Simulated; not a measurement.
B3Si at 4 levels of theory: results, times and hardware

B3Si has 4 atoms, and is taken here with a charge of −1 and with spin multiplicity 1. A run at the CCSD(T)/def2-TZVPD level (154 basis functions) finished in 4.2 s, on 4 threads of an Arm Neoverse V1, building on an earlier run. Every run below took under ten seconds.

Neighbour distances: B–Si 1.92 Å, B–B 1.54 to 1.94 Å. Single points, run with an electronic-structure code. Settings: def2-TZVPD (154 functions); no search from other starts; started from an earlier run. Each run used 4 threads of an Arm Neoverse V1.

Method     Energy (hartree)  Correlation energy (hartree)  HOMO–LUMO gap (eV)  Wall time  Notes
PBE-D4     −363.67047        –                             1.21                1.1 s
r²SCAN-D4  −363.84714        –                             1.38                1.9 s
PBE0-D4    −363.69723        –                             2.75                1.3 s
CCSD(T)    −363.27095        −0.46206                      –                   4.2 s      8 frozen orbitals

No ratio to PBE-D4 is drawn for r²SCAN-D4, PBE0-D4 or CCSD(T), because of a start from an earlier run. The highest filled level lies above zero in at least one run, where the extra charge is then held only by the finite basis.

The CCSD(T) run was launched with:
    dft run in.yaml --threads 4 --pin off --events-out ev --progress --plain --max-ram 3916MiB

Each time is the wall time of a single run on a host shared with other jobs, which makes it rough. The times of the program are those of a development build of December 2026. The results hold for the settings shown, and need not be converged.
